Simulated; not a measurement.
# How long does PBE0 take for In2O3?

The system is a periodic cell of composition In2O3. A run at the PBE0 level (80 atoms, 1×1×1 shifted k mesh) finished in 44 s, on one NVIDIA GB300 GPU and 8 threads of an Arm Neoverse V2.

Cell: 80 atoms, space group P1, edges of 10.161 Å, angles of 90°, 13.12 Å³ per atom. Single points with forces, populations and analysis of states, run with an electronic-structure code. Settings: plane waves to 420 eV with PAW; a 1×1×1 shifted k mesh; no spin polarisation; symmetry off. Each run used one NVIDIA GB300 GPU and 8 threads of an Arm Neoverse V2.

| Method | Gap (eV) | Largest force (eV/Å) | Wall time | Notes |
| --- | --- | --- | --- | --- |
| PBEsol | 0.68 | 20.476 | 4.6 s | also stress |
| PBE0 | 2.40 | 21.084 | 44 s |  |

No cost ratio is given, since the runs differ in settings. From PBEsol to PBE0 the gap goes from 0.68 to 2.40 eV. The forces show that the atoms are well away from equilibrium.

Each time is the wall time of a single run on a host shared with other jobs, which makes it rough. Other jobs may have used the GPU too. The times of the program are those of a development build of December 2026. Gaps are read on the k mesh, which can miss the band edges. The results hold for the settings shown, and need not be converged.
